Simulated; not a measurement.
# How long does CCSD(T) take for C2H9BrSi3?

C2H9BrSi3 (SMILES C=C[SiH2][SiH]([SiH3])Br) has 15 atoms, and is taken here as neutral and with spin multiplicity 1. A run at the CCSD(T)/def2-SVP level (159 basis functions) finished in 3.2 min, on 2 threads of an AMD EPYC (Zen 3). Every run below took under five minutes.

Neighbour distances include: Si–Br 2.27 Å, Si–Si 2.35 to 2.36 Å, Si–C 1.88 Å, C–C 1.35 Å. Single points, computed with an electronic-structure code. Each run used 2 threads of an AMD EPYC (Zen 3).

| Method | Basis | Energy (hartree) | Correlation energy (hartree) | Wall time | Notes |
| --- | --- | --- | --- | --- | --- |
| MP2 | def2-TZVPP (362 functions) | −3521.24613 | −0.97016 | 88 s | 26 frozen orbitals |
| CCSD(T) | def2-SVP (159 functions) | −3520.46645 | −0.90042 | 3.2 min | 26 frozen orbitals |

No cost ratio is given, since the runs differ in settings.

Another geometry was used too. Neighbour distances include: Si–Br 2.27 Å, Si–Si 2.32 to 2.33 Å, Si–C 1.88 Å, C–C 1.32 Å. Single point, computed with an electronic-structure code. Settings: def2-SVP (159 functions); no search from other starts. r²SCAN-D4 took 9.6 s on 2 threads of an AMD EPYC (Zen 3). Result: energy −3523.49367 hartree, HOMO–LUMO gap 4.89 eV.

The CCSD(T)/def2-SVP run was launched with `dft run input.yaml --threads 2 --pin off --max-ram 5220MiB --events-out events.jsonl --progress --plain --runs-dir runs`.

Times are wall-clock times, each measured once on a host shared with other jobs, which makes it rough. The times of the program are those of a development build of December 2026. Unless noted, its times include a search for a lower state from other starts. Results belong to these settings; their convergence is not shown here.
